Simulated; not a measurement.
# The cost of calculations on C5H7FGeO

C5H7FGeO (SMILES Fc1coc([CH2][GeH3])c1) has 15 atoms, and is taken here as neutral and with spin multiplicity 1. A run at the CCSD(T)/def2-SVP level (165 basis functions) needed 31 s, on 4 threads of an AMD EPYC 9R45 (Zen 5). Every run below took under a minute.

Neighbour distances include: Ge–C 2.00 Å, C–F 1.33 Å, C–O 1.36 Å, C–C 1.36 to 1.48 Å. Single points, run with an electronic-structure code. Hardware for each run: 4 threads of an AMD EPYC 9R45 (Zen 5).
- MP2 (def2-TZVPP, 363 functions; 16 frozen orbitals): 5.7 s; energy −2444.71796 hartree, correlation energy −1.53865 hartree
- CCSD(T) (def2-SVP, 165 functions; 16 frozen orbitals): 31 s; energy −2443.83289 hartree, correlation energy −1.34473 hartree

No cost ratio is given, since the runs differ in settings.

Another geometry was used too. Neighbour distances include: Ge–C 1.98 Å, C–F 1.34 Å, C–O 1.35 Å, C–C 1.36 to 1.48 Å. Single point, run with an electronic-structure code. Settings: def2-SVP (165 functions); no search from other starts. r²SCAN-D4 took 1.0 s on 4 threads of an AMD EPYC 9R45 (Zen 5). Result: energy −2446.03314 hartree.

The CCSD(T)/def2-SVP run was launched with `dft run input.yaml --threads 4 --pin off --max-ram 7830MiB --events-out events.jsonl --progress --plain --runs-dir runs`.

Each time is the wall time of a single run on a shared host, where other jobs can slow it. The times of the program are those of a development build of December 2026. Unless noted, its times include a search for a lower state from other starts. Results belong to these settings; their convergence is not shown here.
